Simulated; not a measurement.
# The cost of calculations on AlGeH2

AlGeH2 has 4 atoms, and is taken here as neutral and with spin multiplicity 4, which need not be its ground state. A run at the CCSDTQ/cc-pVDZ level (55 basis functions) took 24 s, on one NVIDIA H100 GPU and 2 threads of an AMD EPYC 7R13 (Zen 3). Every run below took under a minute.

Neighbour distances: Al–Ge 2.51 Å, Al–H 1.60 Å. Single points, computed with an electronic-structure code.

| Method | Basis | Energy (hartree) | Correlation energy (hartree) | Dipole (D) | Wall time | Hardware | Notes |
| --- | --- | --- | --- | --- | --- | --- | --- |
| PBE | cc-pVTZ (105 functions) | −2320.13156 | – | – | 3.1 s | 1 × NVIDIA H100 + 2 threads, AMD EPYC 7R13 (Zen 3) | unrestricted |
| r²SCAN | cc-pVTZ (105 functions) | −2320.55147 | – | 0.04 | 3.9 s | 1 × NVIDIA H100 + 2 threads, AMD EPYC 7R13 (Zen 3) | unrestricted; also forces |
| HF | cc-pVTZ (105 functions) | −2318.44603 | – | – | 1.8 s | 1 thread, AMD EPYC 7R13 (Zen 3) | unrestricted |
| B3LYP | cc-pVTZ (105 functions) | −2320.65739 | – | – | 2.1 s | 1 × NVIDIA H100 + 2 threads, AMD EPYC 7R13 (Zen 3) | unrestricted |
| PBE0 | cc-pVTZ (105 functions) | −2320.21084 | – | 0.11 | 3.9 s | 1 × NVIDIA H100 + 2 threads, AMD EPYC 7R13 (Zen 3) | unrestricted; also forces |
| ωB97M-V | cc-pVDZ (55 functions) | −2320.36686 | – | 0.49 | 9.0 s | 1 thread, AMD EPYC 7R13 (Zen 3) | unrestricted; also forces |
| B2PLYP | cc-pVTZ (105 functions) | −2320.05472 | – | – | 2.7 s | 1 × NVIDIA H100 + 2 threads, AMD EPYC 7R13 (Zen 3) | 19 frozen orbitals; unrestricted |
| RPA@PBE | cc-pVTZ (105 functions) | −2318.72610 | −0.31515 | – | 4.7 s | 1 × NVIDIA H100 + 2 threads, AMD EPYC 7R13 (Zen 3) | 19 frozen orbitals; unrestricted |
| CCSD(T) | cc-pVDZ (55 functions) | −2318.51084 | −0.14640 | – | 4.0 s | 1 thread, AMD EPYC 7R13 (Zen 3) | 19 frozen orbitals; unrestricted; also forces |
| CCSDT(Q) | cc-pVTZ (105 functions) | −2318.62097 | −0.17492 | – | 12 s | 1 × NVIDIA H100 + 2 threads, AMD EPYC 7R13 (Zen 3) | 19 frozen orbitals; unrestricted |
| CCSDTQ | cc-pVDZ (55 functions) | −2318.51160 | −0.14911 | – | 24 s | 1 × NVIDIA H100 + 2 threads, AMD EPYC 7R13 (Zen 3) | 19 frozen orbitals; restricted open-shell |

No ratio to PBE/cc-pVTZ is drawn for the higher levels, because of different hardware or settings or searches for a lower state. A busy host probably lengthened the runs of PBE/cc-pVTZ and CCSDT(Q)/cc-pVTZ.

The CCSDTQ/cc-pVDZ run was launched with `dft run in.yaml --threads 2 --pin off --events-out ev --progress --plain --max-ram 16896MiB --backend cuda --devices 0, --max-vram 18GiB`.

Each time is the wall time of a single run on a host shared with other jobs, which makes it rough. Other jobs may have used the GPU too. The times of the program are those of a development build of December 2026. Unless noted, its times include a search for a lower state from other starts. Results belong to these settings; their convergence is not shown here.
